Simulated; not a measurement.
# The cost of calculations on C8H18N4Si

C8H18N4Si has 31 atoms, and is taken here as neutral and with spin multiplicity 3, which need not be its ground state. A run at the PBE0-D4/def2-TZVP level (517 basis functions) finished in 14 s, on one NVIDIA H100 GPU and 2 threads of an AMD EPYC 7R13 (Zen 3). Every run below took under a minute.

Neighbour distances: Si–N 1.90 to 2.11 Å, C–N 1.33 to 1.44 Å, C–C 1.50 Å, C–H 1.11 to 1.12 Å. Single points, computed with an electronic-structure code. Settings: unrestricted; no search from other starts. Each one ran with one NVIDIA H100 GPU and 2 threads of an AMD EPYC 7R13 (Zen 3).
- PBE-D4 (def2-TZVP, 517 functions; density fitting; started from an earlier run): 11 s; energy −823.50119 hartree
- r²SCAN-D4 (def2-TZVP, 517 functions; density fitting; started from an earlier run): 14 s; energy −823.96979 hartree
- HSE06-D3(BJ) (6-31++G**, 346 functions): 39 s; energy −823.33971 hartree
- PBE0-D4 (def2-TZVP, 517 functions; density fitting): 14 s; energy −823.56039 hartree

No ratio to PBE-D4/def2-TZVP is drawn for r²SCAN-D4/def2-TZVP, HSE06-D3(BJ)/6-31++G** or PBE0-D4/def2-TZVP, because of different settings or a start from an earlier run.

The PBE0-D4/def2-TZVP run was launched with `dft run in.yaml --threads 2 --pin off --events-out ev --progress --plain --max-ram 32768MiB --backend cuda --devices 0, --max-vram 18GiB`.

Times are wall-clock times, each measured once on a shared host, where other jobs can slow it. Other jobs may have used the GPU too. The program was a development build of December 2026, and later builds may differ in speed. The results hold for the settings shown, and need not be converged.
